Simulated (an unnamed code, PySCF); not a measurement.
C5H4ClFN2 at 4 levels of theory: results, times and hardware

C5H4ClFN2 (SMILES Cc1ncnc(F)c1Cl) has 13 atoms, and is taken here as neutral and with spin multiplicity 1. A run at the CCSD(T)/def2-SVP level (150 basis functions) needed 52 s in the unnamed code, on 4 threads of an Arm Neoverse V1.

Neighbour distances include: C–Cl 1.73 Å, C–F 1.33 Å, C–N 1.32 to 1.35 Å, C–C 1.41 to 1.50 Å. Single points, run with the unnamed code. Each one ran with 4 threads of an Arm Neoverse V1.

Method   Basis                       Energy (hartree)  Correlation energy (hartree)  Wall time  Notes
MP2      def2-TZVPP (346 functions)  −861.27751        −1.61265                      13 s       13 frozen orbitals
CCSD(T)  def2-SVP (150 functions)    −860.42075        −1.37772                      52 s       13 frozen orbitals

No ratio is drawn from the two times, since the runs differ in settings.

Another geometry was used too. Neighbour distances include: C–Cl 1.72 Å, C–F 1.33 Å, C–N 1.31 to 1.33 Å, C–C 1.39 to 1.49 Å. TDDFT calculation with polarisability, run with PySCF 2.14.0 (with in-house routines). Settings: def2-SVPD (222 functions); density fitting; PBE0 (6 singlets and 2 triplets). Result: lowest singlet excitation 4.74 eV, HOMO–LUMO gap 6.49 eV.

Neighbour distances include: C–Cl 1.72 Å, C–F 1.33 Å, C–N 1.31 to 1.33 Å, C–C 1.39 to 1.49 Å. Single point, run with the unnamed code. Settings: def2-SVP (150 functions); no search from other starts. r²SCAN-D4 took 2.4 s on 4 threads of an Arm Neoverse V1. Result: energy −861.80658 hartree.

The CCSD(T)/def2-SVP run was launched with:
    dft run input.yaml --threads 4 --pin off --max-ram 7830MiB --events-out events.jsonl --progress --plain --runs-dir runs

Each time is the wall time of a single run on a host shared with other jobs, which makes it rough. The unnamed code was a development build of December 2026, and later builds may differ in speed. Unless noted, its times include a search for a lower state from other starts. Results belong to these settings; their convergence is not shown here.
